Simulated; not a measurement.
# Timings for Zn12S12: PBE, MP2 and more

Zn12S12 has 24 atoms, and is taken here as neutral and with spin multiplicity 1. A run at the MP2/def2-SVP level (588 basis functions) finished in 8.0 s, on one NVIDIA H100 GPU and 4 threads of an AMD EPYC 7R13 (Zen 3), building on an earlier run. Every run below took under a minute.

Neighbour distances: Zn–Zn 2.83 Å, Zn–S 2.25 to 2.33 Å. Single points, computed with an electronic-structure code. Settings: no search from other starts. Hardware for each run: one NVIDIA H100 GPU and 4 threads of an AMD EPYC 7R13 (Zen 3).

| Method | Basis | Energy (hartree) | Correlation energy (hartree) | HOMO–LUMO gap (eV) | Wall time | Notes |
| --- | --- | --- | --- | --- | --- | --- |
| PBE-D4 | def2-TZVP (1020 functions) | −26127.29972 | – | 3.23 | 7.5 s | density fitting; started from an earlier run |
| r²SCAN-D4 | def2-SVP (588 functions) | −26127.39948 | – | 3.79 | 5.5 s | density fitting; started from an earlier run |
| HF | STO-3G (324 functions) | −25805.50567 | – | 6.06 | 18 s |  |
| PBE0-D4 | def2-TZVP (1020 functions) | −26127.91893 | – | 4.90 | 14 s | density fitting; started from an earlier run |
| MP2 | def2-SVP (588 functions) | −26105.94675 | −5.11651 | – | 8.0 s | 168 frozen orbitals; started from an earlier run |

No ratio to PBE-D4/def2-TZVP is drawn for r²SCAN-D4/def2-SVP, PBE0-D4/def2-TZVP or MP2/def2-SVP, because of different settings or a start from an earlier run.

The MP2/def2-SVP run was launched with `dft run in.yaml --threads 4 --pin off --events-out ev --progress --plain --max-ram 46080MiB --backend cuda --devices 0, --max-vram 37GiB`.

Each time is the wall time of a single run on a host shared with other jobs, which makes it rough. Other jobs may have used the GPU too. The program was a development build of December 2026, and later builds may differ in speed. Results belong to these settings; their convergence is not shown here.
